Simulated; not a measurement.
# How long does r²SCAN take for C6H4OS?

C6H4OS (SMILES C#Cc1ccc(O)s1) has 12 atoms, and is taken here as neutral and with spin multiplicity 1. A run at the r²SCAN-D4/def2-SVP level (136 basis functions) needed 0.84 s, on 4 threads of an Intel Xeon 6975P-C (Granite Rapids). Every run below took under ten seconds.

Neighbour distances include: C–S 1.73 to 1.75 Å, C–O 1.35 Å, C–C 1.20 to 1.41 Å, O–H 0.96 Å. Single points, computed with an electronic-structure code. Each one ran with 4 threads of an Intel Xeon 6975P-C (Granite Rapids).
- r²SCAN-D4 (def2-SVP, 136 functions; no search from other starts): 0.84 s; energy −703.82442 hartree
- HF (STO-3G, 48 functions): 0.14 s; energy −693.65877 hartree

No ratio is drawn from the two times, since the runs differ in settings.

The r²SCAN-D4/def2-SVP run was launched with `dft run input.yaml --threads 4 --pin off --max-ram 7830MiB --events-out events.jsonl --progress --plain --runs-dir runs`.

Times are wall-clock times, each measured once on a shared host, where other jobs can slow it. The times of the program are those of a development build of December 2026. Unless noted, its times include a search for a lower state from other starts. Results belong to these settings; their convergence is not shown here.
